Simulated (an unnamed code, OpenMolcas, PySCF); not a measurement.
# C4H7N: results and run times by method

C4H7N (SMILES CCCC#N) has 12 atoms, and is taken here as neutral and with spin multiplicity 1. A run at the CCSD(T)/def2-TZVPP level (253 basis functions) took 2.7 min in the unnamed code, on 4 threads of an Arm Neoverse V1.

Neighbour distances: C–N 1.15 Å, C–C 1.45 to 1.53 Å, C–H 1.09 Å. Single points, run with the unnamed code. Each one ran with 4 threads of an Arm Neoverse V1.

| Method | Basis | Energy (hartree) | Correlation energy (hartree) | HOMO–LUMO gap (eV) | Dipole (D) | Wall time | Notes |
| --- | --- | --- | --- | --- | --- | --- | --- |
| LDA | def2-TZVPP (253 functions) | −209.53007 | – | 7.52 | – | 1.2 s |  |
| revPBE-D4 | def2-TZVPP (253 functions) | −211.42364 | – | 7.59 | – | 2.1 s |  |
| B97M-V | def2-TZVPP (253 functions) | −211.45575 | – | 8.08 | – | 9.5 s |  |
| r²SCAN-D4 | def2-TZVPP (253 functions) | −211.33091 | – | 8.23 | 4.29 | 4.6 s | also forces |
| HSE06-D4 | def2-TZVPP (253 functions) | −211.19330 | – | 9.05 | – | 2.9 s |  |
| PBE0-D4 | def2-TZVPP (253 functions) | −211.20622 | – | 9.83 | – | 2.7 s |  |
| r²SCAN0-D4 | def2-TZVPP (253 functions) | −211.30791 | – | 10.37 | – | 4.4 s |  |
| PBE-QIDH | def2-TZVPP (253 functions) | −211.17084 | – | – | – | 6.0 s | 5 frozen orbitals |
| MP2 | def2-QZVPP (495 functions) | −211.00017 | −0.91416 | – | – | 36 s | 5 frozen orbitals |
| RPA@PBE | def2-TZVPP (253 functions) | −211.43110 | −1.39980 | – | – | 5.5 s | 5 frozen orbitals |
| CCSD(T) | def2-TZVPP (253 functions) | −211.01106 | −0.93428 | – | – | 2.7 min | 5 frozen orbitals |

With matching settings and hardware, PBE-QIDH/def2-TZVPP took about 5.0 times as long as LDA/def2-TZVPP, RPA@PBE/def2-TZVPP about 4.6 times and CCSD(T)/def2-TZVPP about 140 times. No ratio to LDA/def2-TZVPP is drawn for r²SCAN-D4/def2-TZVPP or MP2/def2-QZVPP, since the runs differ in settings.

Another geometry was used too. Neighbour distances: C–N 1.16 Å, C–C 1.46 to 1.53 Å, C–H 1.10 Å. NMR calculations, computed with PySCF 2.14.0 (with in-house routines). Settings: pcSseg-2 (278 functions); density fitting. Hardware for each run: 1 thread of an Arm Neoverse V1.

| Method | Mean C shielding (ppm) | Mean H shielding (ppm) | HOMO–LUMO gap (eV) |
| --- | --- | --- | --- |
| PBE | 132.0 | 29.69 | 7.31 |
| B3LYP | 131.4 | 29.91 | 8.89 |

Another geometry was used too. Neighbour distances: C–N 1.14 Å, C–C 1.44 to 1.53 Å, C–H 1.09 Å. Single points, run with OpenMolcas 26.06. Each one ran with 1 thread of an Arm Neoverse V1.

| Method | Basis | Energy (hartree) | Correlation energy (hartree) | HOMO–LUMO gap (eV) | Dipole (D) | Notes |
| --- | --- | --- | --- | --- | --- | --- |
| OPBE | ANO-S-VDZP (105 functions) | −211.32041 | – | 7.70 | 4.23 |  |
| MP2 | ANO-XS-VDZ (59 functions) | −210.45986 | −0.47517 | – | – | 4 frozen orbitals; DKH2 |

The CCSD(T)/def2-TZVPP run was launched with `dft run in.yaml --threads 4 --pin off --events-out ev --progress --plain --max-ram 10444MiB`.

Times are wall-clock times, each measured once on a shared host, where other jobs can slow it. The unnamed code was a development build of December 2026, and later builds may differ in speed. Unless noted, its times include a search for a lower state from other starts. Results belong to these settings; their convergence is not shown here.
